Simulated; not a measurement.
# What r²SCAN and CCSD(T) cost for C2H5AlLi

C2H5AlLi (SMILES [Li][Al+][CH2]C) has 9 atoms, and is taken here with a charge of +1 and with spin multiplicity 1. A run at the CCSD(T)/def2-TZVP level (143 basis functions) took 21 s, on 1 thread of an Arm Neoverse V2. Every run below took under a minute.

Neighbour distances: Al–C 1.96 Å, Li–Al 2.76 Å, C–C 1.54 Å, C–H 1.11 to 1.12 Å. Single points, run with an electronic-structure code. Each one ran with 1 thread of an Arm Neoverse V2.
- PBE0 (def2-TZVPD, 179 functions; also forces): 6.9 s; energy −328.74503 hartree, HOMO–LUMO gap 4.51 eV
- CCSD(T) (def2-TZVP, 143 functions; 7 frozen orbitals): 21 s; energy −328.33557 hartree, correlation energy −0.48729 hartree

No ratio is drawn from the two times, since the runs differ in settings.

Another geometry was used too. Neighbour distances: Al–C 1.96 Å, Li–Al 2.66 Å, C–C 1.56 Å, C–H 1.09 to 1.11 Å. Single point, run with an electronic-structure code. Settings: def2-SVP (80 functions); no search from other starts. r²SCAN-D4 took 2.2 s on 1 thread of an Arm Neoverse V2. Result: energy −328.71274 hartree.

The CCSD(T)/def2-TZVP run was launched with `dft run input.yaml --threads 1 --pin off --max-ram 2610MiB --events-out events.jsonl --progress --plain --runs-dir runs`.

Times are wall-clock times, each measured once on a shared host, where other jobs can slow it. The program was a development build of December 2026, and later builds may differ in speed. Unless noted, its times include a search for a lower state from other starts. The results hold for the settings shown, and need not be converged.
